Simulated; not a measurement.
# NaSi15C16 at 3 levels of theory: results, times and hardware

The system is a supercell of composition NaSi15C16. A run at the HSE06 level (32 atoms, 1×1×1 shifted k mesh) took 38 s, on one NVIDIA H100 GPU and 2 threads of an AMD EPYC 7R13 (Zen 3), building on an earlier run. Every run below took under a minute.

Cell: 32 atoms, edges of 7.586 Å, angles of 109.5°, 10.50 Å³ per atom. Single points with forces, computed with an electronic-structure code. Settings: a 1×1×1 shifted k mesh; spin-polarised; total moment held. Hardware for each run: one NVIDIA H100 GPU and 2 threads of an AMD EPYC 7R13 (Zen 3).

| Method | Basis | Gap (eV) | Largest force (eV/Å) | Net moment (μB) | Wall time | Notes |
| --- | --- | --- | --- | --- | --- | --- |
| PBE | PAW (an earlier set), 550 eV | 0.56 | 0.007 | 1.00 | 9.6 s |  |
| r²SCAN | PAW (an earlier set), 500 eV | 0.91 | 0.139 | 1.00 | 9.5 s |  |
| HSE06 | PAW (an earlier set), 420 eV | – | 0.260 | – | 38 s | started from an earlier run; also populations, field gradients and analysis of states |

No ratio to PBE is drawn for r²SCAN or HSE06, since the runs differ in settings. At one k point in this cell, the results of HSE06 may be off.

Times are wall-clock times, each measured once on a shared host, where other jobs can slow it. Other jobs may have used the GPU too. The program was a development build of December 2026, and later builds may differ in speed. With spin, its times can include a search for a lower state. Gaps lie between the cell's highest filled and lowest empty level on the k mesh. The 1×1×1 mesh is coarse, and a denser one would cost more. Results belong to these settings; their convergence is not shown here.
